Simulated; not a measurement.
# How long does r²SCAN take for GdAlO3?

The system is a crystal of composition GdAlO3. A run at the r²SCAN level (10 atoms, 6×6×6 k mesh) needed 87 s, on 1 thread of an Arm Neoverse V2.

Cell: 10 atoms, space group R-3c, edges of 5.278 Å, angles of 60.7°, 10.57 Å³ per atom. Single points with forces, stress and populations, computed with an electronic-structure code. Settings: spin-polarised. Each one ran with 1 thread of an Arm Neoverse V2.
- PBE (plane waves to 420 eV with PAW; 3×3×3 mesh): 8.1 s; gap 3.00 eV, pressure 0.0 GPa, largest force 0.006 eV/Å, net moment 14.00 μB
- r²SCAN (plane waves to 500 eV with PAW; 6×6×6 mesh): 87 s; gap 4.42 eV, pressure −5.2 GPa, largest force 0.054 eV/Å, net moment 14.00 μB

No ratio is drawn from the two times, since the runs differ in settings.

The r²SCAN run was launched with `dft run input.yaml --threads 1 --pin off --max-ram 2560MiB --backend cpu --events-out ev --progress --plain --runs-dir out`.

Each time is the wall time of a single run on a shared host, where other jobs can slow it. The program was a development build of December 2026, and later builds may differ in speed. With spin, its times can include a search for a lower state. Gaps are read on the k mesh, which can miss the band edges. Some runs may not have reached the lowest state. Results belong to these settings; their convergence is not shown here.
